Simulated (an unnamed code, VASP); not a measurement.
# How long does HSE06 take for CH4?

The system is a crystal of composition CH4. A run at the HSE06 level (5 atoms, 6×6×6 k mesh) finished in 12 min in the unnamed code, on 1 thread of an AMD EPYC (Zen 3).

Cell: 5 atoms, space group I-42m, edges of 4.104 Å, angles of 122.1°, 122.1° and 86.4°, 9.45 Å³ per atom. Single points, run with the unnamed code. Settings: no spin polarisation. Each run used 1 thread of an AMD EPYC (Zen 3).
- r²SCAN (plane waves to 500 eV with PAW; 8×8×8 mesh; started from an earlier run; also analysis of states): 14 s; gap 8.30 eV
- HSE06 (plane waves to 420 eV with PAW; 6×6×6 mesh; also forces, stress, bands on a path, DOS, populations and fields on a grid): 12 min; gap 9.23 eV, pressure −0.6 GPa, largest force 0.236 eV/Å

No ratio is drawn from the two times, since the runs differ in settings.

Starting cell: 5 atoms, space group Pm-3m, edges of 2.750 Å, angles of 90°, 4.16 Å³ per atom. Relaxation of cell and atoms, computed with VASP 6.6.1. Settings: plane waves to 660 eV with PAW (C, H); an 8×8×8 k mesh; no spin polarisation; r²SCAN+rVV10 with 1 MPI rank on an Intel Xeon. Result: relaxed volume 4.20 Å³/atom, no gap.

r²SCAN+rVV10 includes a first relaxation with PBE.

The HSE06 run was launched with `dft run input.yaml --threads 1 --pin off --max-ram 2560MiB --backend cpu --events-out ev --progress --plain --runs-dir out`.

Times are wall-clock times, each measured once on a host shared with other jobs, which makes it rough. The times of the unnamed code are those of a development build of December 2026. Gaps are read on the k mesh, which can miss the band edges. Results belong to these settings; their convergence is not shown here.
